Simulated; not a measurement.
What LDA and CCSD(T) cost for HfHOBrClF

HfHOBrClF (SMILES [OH][Hf]([F])([Cl])[Br]) has 6 atoms, and is taken here as neutral and with spin multiplicity 1. A run at the CCSD(T)/def2-TZVPP level (222 basis functions) needed 4.0 min, on 4 threads of an Arm Neoverse V2.

Neighbour distances include: Hf–Br 2.50 Å, Hf–Cl 2.34 Å, Hf–F 1.89 Å, Hf–O 1.89 Å. Single points, computed with an electronic-structure code. Settings: core potential. Hardware for each run: 4 threads of an Arm Neoverse V2.

Method     Basis                       Energy (hartree)  Correlation energy (hartree)  HOMO–LUMO gap (eV)  Dipole (D)  Wall time  Notes
LDA        def2-TZVPP (222 functions)  −3252.14489       –                             5.33                –           1.4 s
BLYP-D4    def2-TZVPP (222 functions)  −3258.46747       –                             5.37                –           2.6 s
B97M-V     def2-TZVPP (222 functions)  −3257.83912       –                             6.07                –           10 s
r²SCAN-D4  def2-TZVPP (222 functions)  −3258.37822       –                             5.97                2.85        6.0 s      also forces
HSE06-D4   def2-TZVPP (222 functions)  −3257.82487       –                             6.76                –           4.0 s
PBE0-D4    def2-TZVPP (222 functions)  −3257.83668       –                             7.54                –           3.7 s
ωB97X-V    def2-TZVPP (222 functions)  −3258.08207       –                             12.03               –           10 s
PBE-QIDH   def2-TZVPP (222 functions)  −3257.34223       –                             –                   –           6.5 s      16 frozen orbitals
MP2        def2-QZVPP (384 functions)  −3256.48650       −1.69856                      –                   –           16 s       16 frozen orbitals
RPA@PBE    def2-TZVPP (222 functions)  −3256.53261       −1.89873                      –                   –           6.0 s      16 frozen orbitals
CCSD(T)    def2-TZVPP (222 functions)  −3256.04509       −1.32802                      –                   –           4.0 min    16 frozen orbitals

On like hardware and at like settings, PBE-QIDH/def2-TZVPP took about 4.8 times as long as LDA/def2-TZVPP, RPA@PBE/def2-TZVPP about 4.5 times and CCSD(T)/def2-TZVPP about 180 times. No ratio to LDA/def2-TZVPP is drawn for r²SCAN-D4/def2-TZVPP or MP2/def2-QZVPP, since the runs differ in settings.

The CCSD(T)/def2-TZVPP run was launched with:
    dft run in.yaml --threads 4 --pin off --events-out ev --progress --plain --max-ram 10444MiB

Each time is the wall time of a single run on a shared host, where other jobs can slow it. The program was a development build of December 2026, and later builds may differ in speed. Unless noted, its times include a search for a lower state from other starts. Results belong to these settings; their convergence is not shown here.
